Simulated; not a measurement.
# What r²SCAN and PBE0 cost for CNNaSe

CNNaSe has 4 atoms, and is taken here as neutral and with spin multiplicity 3, which need not be its ground state. A run at the PBE0/def2-TZVPD level (166 basis functions) needed 1.7 min, on 1 thread of an AMD EPYC (Zen 3). Every run below took under five minutes.

Neighbour distances include: Na–Se 2.89 Å, C–Se 1.83 Å, Na–N 2.50 Å, Na–C 2.37 Å. Single point, run with an electronic-structure code. Settings: def2-TZVPD (166 functions); unrestricted. PBE0 took 1.7 min on 1 thread of an AMD EPYC (Zen 3). Result: energy −2656.15591 hartree.

Another geometry was used too. Neighbour distances include: Na–Se 3.52 Å, C–Se 1.74 Å, Na–N 2.04 Å, Na–C 2.40 Å. Single point, computed with an electronic-structure code. Settings: def2-SVP (75 functions); unrestricted; no search from other starts. r²SCAN-D4 took 16 s on 1 thread of an AMD EPYC (Zen 3). Result: energy −2656.09665 hartree.

The PBE0/def2-TZVPD run was launched with `dft run input.yaml --threads 1 --pin off --max-ram 2610MiB --events-out events.jsonl --progress --plain --runs-dir runs`.

Times are wall-clock times, each measured once on a host shared with other jobs, which makes it rough. The times of the program are those of a development build of December 2026. Unless noted, its times include a search for a lower state from other starts. The results hold for the settings shown, and need not be converged.
